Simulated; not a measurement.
# The cost of calculations on AlGeSiH3F

AlGeSiH3F (SMILES [F][AlH][SiH]=[GeH+]) has 7 atoms, and is taken here with a charge of +1 and with spin multiplicity 1. A run at the r²SCAN-D4/def2-SVP level (97 basis functions) finished in 1.5 s, on 1 thread of an Intel Xeon 6975P-C (Granite Rapids). Every run below took under ten seconds.

Neighbour distances include: Ge–Si 2.53 Å, Al–Si 2.52 Å, Al–F 1.63 Å, Ge–H 1.62 Å. Single points, computed with an electronic-structure code. Hardware for each run: 1 thread of an Intel Xeon 6975P-C (Granite Rapids).

| Method | Basis | Energy (hartree) | HOMO–LUMO gap (eV) | Wall time | Notes |
| --- | --- | --- | --- | --- | --- |
| r²SCAN-D4 | def2-SVP (97 functions) | −2709.68120 | 2.20 | 1.5 s | no search from other starts |
| HF | STO-3G (44 functions) | −2675.96167 | – | 0.24 s |  |

No cost ratio is given, since the runs differ in settings.

The r²SCAN-D4/def2-SVP run was launched with `dft run input.yaml --threads 1 --pin off --max-ram 2610MiB --events-out events.jsonl --progress --plain --runs-dir runs`.

Times are wall-clock times, each measured once on a shared host, where other jobs can slow it. The times of the program are those of a development build of December 2026. Unless noted, its times include a search for a lower state from other starts. The results hold for the settings shown, and need not be converged.
